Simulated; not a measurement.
# SnSiH2SF at 2 levels of theory: results, times and hardware

SnSiH2SF (SMILES F[Si](S)=[SnH]) has 6 atoms, and is taken here as neutral and with spin multiplicity 2. A run at the r²SCAN-D4/def2-SVP level (86 basis functions) finished in 2.9 s, on 2 threads of an Arm Neoverse V1.

Neighbour distances include: Sn–Si 2.49 Å, Si–S 2.16 Å, Si–F 1.62 Å, Sn–H 1.80 Å. Single points, computed with an electronic-structure code. Settings: unrestricted. Hardware for each run: 2 threads of an Arm Neoverse V1.
- r²SCAN-D4 (def2-SVP, 86 functions; no search from other starts; core potential): 2.9 s; energy −1002.76672 hartree
- HF (STO-3G, 52 functions): 1.9 s; energy −6741.23031 hartree

No ratio is drawn from the two times, since the runs differ in settings.

The r²SCAN-D4/def2-SVP run was launched with `dft run input.yaml --threads 2 --pin off --max-ram 4350MiB --events-out events.jsonl --progress --plain --runs-dir runs`.

Each time is the wall time of a single run on a shared host, where other jobs can slow it. The program was a development build of December 2026, and later builds may differ in speed. Unless noted, its times include a search for a lower state from other starts. The results hold for the settings shown, and need not be converged.
